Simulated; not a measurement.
# How long does r²SCAN take for C2H3BF?

C2H3BF (SMILES [BH3-]C#CF) has 7 atoms, and is taken here with a charge of −1 and with spin multiplicity 1. A run at the r²SCAN-D4/def2-SVPD level (107 basis functions) took 4.5 s, on 2 threads of an AMD EPYC (Zen 3). Every run below took under ten seconds.

Neighbour distances: C–F 1.35 Å, C–C 1.20 Å, B–C 1.58 Å, B–H 1.22 Å. Single points, computed with an electronic-structure code. Each one ran with 2 threads of an AMD EPYC (Zen 3).
- r²SCAN-D4 (def2-SVPD, 107 functions; no search from other starts): 4.5 s; energy −202.39106 hartree
- HF (STO-3G, 23 functions): 0.48 s; energy −198.77427 hartree

No ratio is drawn from the two times, since the runs differ in settings.

The r²SCAN-D4/def2-SVPD run was launched with `dft run input.yaml --threads 2 --pin off --max-ram 4350MiB --events-out events.jsonl --progress --plain --runs-dir runs`.

Times are wall-clock times, each measured once on a shared host, where other jobs can slow it. The program was a development build of December 2026, and later builds may differ in speed. Unless noted, its times include a search for a lower state from other starts. Results belong to these settings; their convergence is not shown here.
